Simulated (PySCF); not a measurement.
# Timings for C3H7S: PW91, B3LYP and more

C3H7S (SMILES CC(C)[S-]) has 11 atoms, and is taken here with a charge of −1 and with spin multiplicity 1. An NMR calculation at the B3LYP/pcSseg-2 level (249 basis functions) took 18 s in PySCF, on 1 thread of an Intel Xeon 6975P-C (Granite Rapids).

Neighbour distances: C–S 1.81 Å, C–C 1.53 Å, C–H 1.09 to 1.10 Å. NMR calculations, run with PySCF 2.14.0 (with in-house routines). Settings: density fitting. Hardware for each run: 1 thread of an Intel Xeon 6975P-C (Granite Rapids).

| Method | Basis | Mean C shielding (ppm) | Mean H shielding (ppm) | HOMO–LUMO gap (eV) | Wall time | Notes |
| --- | --- | --- | --- | --- | --- | --- |
| PW91 | IGLO-III (219 functions) | 139.9 | 30.01 | 2.53 | 16 s |  |
| B3LYP | pcSseg-2 (249 functions) | 140.8 | 30.23 | 3.73 | 18 s | also field gradients and a triplet excitation |
| PBE0 | pcSseg-1 (110 functions) | 148.9 | 30.29 | 5.15 | 5.0 s | also field gradients |

No ratio to PW91/IGLO-III is drawn for B3LYP/pcSseg-2 or PBE0/pcSseg-1, since the runs differ in settings.

Times are wall-clock times, each measured once on a shared host, where other jobs can slow it. The results hold for the settings shown, and need not be converged.
